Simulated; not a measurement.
# The cost of calculations on Ge62Bi

The system is a supercell of composition Ge62Bi with a charge of +1 per cell. A run at the HSE06 level (63 atoms, 1×1×1 shifted k mesh) needed 76 s, on one NVIDIA H100 GPU and 4 threads of an AMD EPYC 7R13 (Zen 3). Every run below took under five minutes.

Cell: 63 atoms, edges of 11.351 Å, angles of 90°, 23.22 Å³ per atom. Single points with forces, populations and analysis of states, run with an electronic-structure code. Settings: a 1×1×1 shifted k mesh; no spin polarisation; symmetry off. Each one ran with one NVIDIA H100 GPU and 4 threads of an AMD EPYC 7R13 (Zen 3).
- r²SCAN (plane waves to 500 eV with PAW; also fields on a grid): 10 s; gap 0.64 eV, largest force 0.150 eV/Å
- HSE06 (plane waves to 420 eV with PAW): 76 s; largest force 0.138 eV/Å

No ratio is drawn from the two times, since the runs differ in settings. At one k point in this cell, the results of HSE06 may be off.

The HSE06 run was launched with `dft run in.yaml --threads 4 --pin off --max-ram 42750MiB --runs-dir r --events-out ev --progress --plain --backend cuda --devices 0, --max-vram 37GiB`.

Each time is the wall time of a single run on a host shared with other jobs, which makes it rough. Other jobs may have used the GPU too. The program was a development build of December 2026, and later builds may differ in speed. Gaps lie between the cell's highest filled and lowest empty level on the k mesh. Results belong to these settings; their convergence is not shown here.
